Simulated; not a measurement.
# Timings for C2HS: PBE, full CI and more

C2HS has 4 atoms, and is taken here with a charge of +1 and with spin multiplicity 1. A run at the full CI/STO-3G level (20 basis functions) needed 37 s, on 1 thread of an Arm Neoverse V1.

Neighbour distances: C–S 1.63 Å, C–C 1.22 Å, C–H 1.05 Å. Single points, computed with an electronic-structure code. Settings: STO-3G (20 functions). Each one ran with 1 thread of an Arm Neoverse V1.

| Method | Energy (hartree) | Correlation energy (hartree) | Wall time | Notes |
| --- | --- | --- | --- | --- |
| PBE | −468.95130 | – | 9.6 s |  |
| SVWN5 | −467.11462 | – | 5.7 s |  |
| r²SCAN | −469.17242 | – | 22 s |  |
| HF | −468.16891 | – | 0.44 s |  |
| B3LYP | −469.22474 | – | 12 s |  |
| HSE06 | −468.99678 | – | 9.9 s |  |
| PBE0 | −469.00769 | – | 8.4 s |  |
| B2PLYP | −468.96979 | – | 16 s | 7 frozen orbitals |
| MP2 | −468.33677 | −0.16787 | 0.54 s | 7 frozen orbitals |
| CCSD(T) | −468.37187 | −0.20296 | 0.56 s | 7 frozen orbitals |
| full CI | −468.38006 | – | 37 s | 7 frozen orbitals |

No ratio to PBE is drawn for the higher levels, because of different settings or searches for a lower state. MP2 gives 83 % of the correlation energy of CCSD(T).

The full CI run was launched with `dft run input.yaml --threads 1 --pin off --max-ram 2610MiB --events-out events.jsonl --progress --plain --runs-dir runs`.

Times are wall-clock times, each measured once on a shared host, where other jobs can slow it. The program was a development build of December 2026, and later builds may differ in speed. Unless noted, its times include a search for a lower state from other starts. The results hold for the settings shown, and need not be converged.
